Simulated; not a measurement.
# What r²SCAN and HSE06 cost for AgGa31As32

The system is a supercell of composition AgGa31As32 with a charge of −1 per cell. A run at the HSE06 level (64 atoms, 1×1×1 shifted k mesh) needed 1.7 min, on one NVIDIA H100 GPU and 11 threads of an AMD EPYC 7R13 (Zen 3). Every run below took under five minutes.

Cell: 64 atoms, edges of 11.320 Å, angles of 90°, 22.67 Å³ per atom. Single points with forces, populations and analysis of states, computed with an electronic-structure code. Settings: a 1×1×1 shifted k mesh; spin-polarised; symmetry off. Hardware for each run: one NVIDIA H100 GPU and 11 threads of an AMD EPYC 7R13 (Zen 3).
- r²SCAN (plane waves to 500 eV with PAW): 14 s; gap 0.04 eV, largest force 0.281 eV/Å, net moment 1.00 μB
- HSE06 (plane waves to 420 eV with PAW): 1.7 min; largest force 0.373 eV/Å

No ratio is drawn from the two times, since the runs differ in settings. At one k point in this cell, the results of HSE06 may be off.

The HSE06 run was launched with `dft run in.yaml --threads 11 --pin off --max-ram 161500MiB --runs-dir r --events-out ev --progress --plain --backend cuda --devices 0, --max-vram 75GiB`.

Times are wall-clock times, each measured once on a host shared with other jobs, which makes it rough. Other jobs may have used the GPU too. The times of the program are those of a development build of December 2026. With spin, its times can include a search for a lower state. Gaps lie between the cell's highest filled and lowest empty level on the k mesh. Results belong to these settings; their convergence is not shown here.
